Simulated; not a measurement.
C6H9O2: results and run times by method

C6H9O2 (SMILES CCC[c+]1occo1) has 17 atoms, and is taken here with a charge of +1 and with spin multiplicity 1. A run at the CCSD(T)/def2-SVP level (157 basis functions) needed 49 s, on 4 threads of an Arm Neoverse V2. Every run below took under a minute.

Neighbour distances: C–O 1.30 to 1.38 Å, C–C 1.34 to 1.56 Å, C–H 1.09 to 1.10 Å. Single points, computed with an electronic-structure code. Each run used 4 threads of an Arm Neoverse V2.

Method   Basis                       Energy (hartree)  Correlation energy (hartree)  Wall time  Notes
MP2      def2-TZVPP (374 functions)  −383.48589        −1.42649                      9.6 s      8 frozen orbitals
CCSD(T)  def2-SVP (157 functions)    −382.88543        −1.26783                      49 s       8 frozen orbitals

No cost ratio is given, since the runs differ in settings.

Another geometry was used too. Neighbour distances: C–O 1.30 to 1.35 Å, C–C 1.35 to 1.56 Å, C–H 1.07 to 1.09 Å. Single point, run with an electronic-structure code. Settings: def2-SVP (157 functions); no search from other starts. r²SCAN-D4 took 2.1 s on 4 threads of an Arm Neoverse V2. Result: energy −383.71620 hartree.

The CCSD(T)/def2-SVP run was launched with:
    dft run input.yaml --threads 4 --pin off --max-ram 7830MiB --events-out events.jsonl --progress --plain --runs-dir runs

Times are wall-clock times, each measured once on a host shared with other jobs, which makes it rough. The times of the program are those of a development build of December 2026. Unless noted, its times include a search for a lower state from other starts. Results belong to these settings; their convergence is not shown here.
